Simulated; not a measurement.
# C2H4F2Se: results and run times by method

C2H4F2Se (SMILES CC(F)(F)[SeH]) has 9 atoms, and is taken here as neutral and with spin multiplicity 1. A run at the CCSD(T)/def2-TZVPP level (228 basis functions) took 83 s, on 4 threads of an Intel Xeon Platinum 8581C (Emerald Rapids).

Neighbour distances include: C–Se 1.98 Å, C–F 1.35 to 1.36 Å, C–C 1.50 Å, Se–H 1.47 Å. Single points, computed with an electronic-structure code. Each one ran with 4 threads of an Intel Xeon Platinum 8581C (Emerald Rapids).

| Method | Basis | Energy (hartree) | Correlation energy (hartree) | HOMO–LUMO gap (eV) | Dipole (D) | Wall time | Notes |
| --- | --- | --- | --- | --- | --- | --- | --- |
| BLYP-D4 | def2-TZVPP (228 functions) | −2679.97295 | – | 4.48 | – | 1.1 s |  |
| revPBE-D4 | def2-TZVPP (228 functions) | −2679.70789 | – | 4.59 | – | 1.1 s |  |
| B97M-V | def2-TZVPP (228 functions) | −2679.46959 | – | 5.17 | – | 3.9 s |  |
| r²SCAN-D4 | def2-TZVPP (228 functions) | −2679.84146 | – | 5.07 | 2.26 | 2.1 s | also forces |
| HSE06-D4 | def2-TZVPP (228 functions) | −2679.40537 | – | 5.91 | – | 1.9 s |  |
| PBE0-D4 | def2-TZVPP (228 functions) | −2679.41522 | – | 6.69 | – | 2.0 s |  |
| ωB97X-V | def2-TZVPP (228 functions) | −2679.66916 | – | 11.20 | – | 4.1 s |  |
| PBE-QIDH | def2-TZVPP (228 functions) | −2679.05709 | – | – | – | 3.2 s | 13 frozen orbitals |
| MP2 | def2-QZVPP (437 functions) | −2678.44441 | −1.48619 | – | – | 15 s | 13 frozen orbitals |
| RPA@PBE | def2-TZVPP (228 functions) | −2678.54586 | −1.71539 | – | – | 2.9 s | 13 frozen orbitals |
| CCSD(T) | def2-TZVPP (228 functions) | −2678.07459 | −1.17593 | – | – | 83 s | 13 frozen orbitals |

At the same numerical settings on the same kind of machine, PBE-QIDH/def2-TZVPP took about 2.7 times as long as BLYP-D4/def2-TZVPP, RPA@PBE/def2-TZVPP about 2.5 times and CCSD(T)/def2-TZVPP about 72 times. No ratio to BLYP-D4/def2-TZVPP is drawn for r²SCAN-D4/def2-TZVPP or MP2/def2-QZVPP, since the runs differ in settings.

The CCSD(T)/def2-TZVPP run was launched with `dft run in.yaml --threads 4 --pin off --events-out ev --progress --plain --max-ram 10444MiB`.

Times are wall-clock times, each measured once on a host shared with other jobs, which makes it rough. The program was a development build of December 2026, and later builds may differ in speed. Unless noted, its times include a search for a lower state from other starts. Results belong to these settings; their convergence is not shown here.
